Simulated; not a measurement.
# C5H7F3Si at 3 levels of theory: results, times and hardware

C5H7F3Si (SMILES CC#CCC(F)(F)[SiH2]F) has 16 atoms, and is taken here as neutral and with spin multiplicity 1. A run at the CCSD(T)/def2-SVP level (165 basis functions) needed 97 s, on 4 threads of an Arm Neoverse V1. Every run below took under five minutes.

Neighbour distances include: Si–F 1.63 Å, Si–C 1.92 Å, C–F 1.37 Å, C–C 1.21 to 1.52 Å. Single points, computed with an electronic-structure code. Each one ran with 4 threads of an Arm Neoverse V1.

| Method | Basis | Energy (hartree) | Correlation energy (hartree) | Wall time | Notes |
| --- | --- | --- | --- | --- | --- |
| MP2 | def2-TZVPP (388 functions) | −782.55160 | −1.66594 | 24 s | 13 frozen orbitals |
| CCSD(T) | def2-SVP (165 functions) | −781.59144 | −1.40558 | 97 s | 13 frozen orbitals |

No ratio is drawn from the two times, since the runs differ in settings.

Another geometry was used too. Neighbour distances include: Si–F 1.60 Å, Si–C 1.94 Å, C–F 1.37 to 1.38 Å, C–C 1.20 to 1.53 Å. Single point, computed with an electronic-structure code. Settings: def2-SVP (165 functions); no search from other starts. r²SCAN-D4 took 3.3 s on 4 threads of an Arm Neoverse V1. Result: energy −783.01367 hartree.

The CCSD(T)/def2-SVP run was launched with `dft run input.yaml --threads 4 --pin off --max-ram 7830MiB --events-out events.jsonl --progress --plain --runs-dir runs`.

Each time is the wall time of a single run on a host shared with other jobs, which makes it rough. The times of the program are those of a development build of December 2026. Unless noted, its times include a search for a lower state from other starts. Results belong to these settings; their convergence is not shown here.
